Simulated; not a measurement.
# What PBE and B2PLYP cost for C5H4BF3N

C5H4BF3N has 14 atoms, and is taken here as neutral and with spin multiplicity 2. A run at the B2PLYP/def2-TZVPPD level finished in 75 s, on 8 threads of an Arm Neoverse V2.

Neighbour distances include: B–F 1.41 Å, C–N 1.33 Å, C–C 1.38 to 1.40 Å, B–C 1.63 Å. Single points, run with an electronic-structure code. Settings: def2-TZVPPD; unrestricted. Each one ran with 8 threads of an Arm Neoverse V2.

| Method | Energy (hartree) | Wall time | Notes |
| --- | --- | --- | --- |
| PBE-D4 | −571.77373 | 46 s |  |
| r²SCAN-D4 | −572.11341 | 75 s |  |
| B3LYP-D4 | −572.40330 | 2.3 min |  |
| PBE0-D4 | −571.76930 | 1.7 min |  |
| ωB97M-V | −572.20271 | 2.8 min |  |
| B2PLYP | −571.98108 | 75 s | 10 frozen orbitals |

No ratio to PBE-D4 is drawn for the higher levels, because of searches for a lower state.

The B2PLYP run was launched with `dft run input.yaml --threads 8 --pin off --max-ram 22528MiB --backend cpu --events-out ev --progress --plain --runs-dir out`.

Each time is the wall time of a single run on a host shared with other jobs, which makes it rough. The times of the program are those of a development build of December 2026. Unless noted, its times include a search for a lower state from other starts. The results hold for the settings shown, and need not be converged.
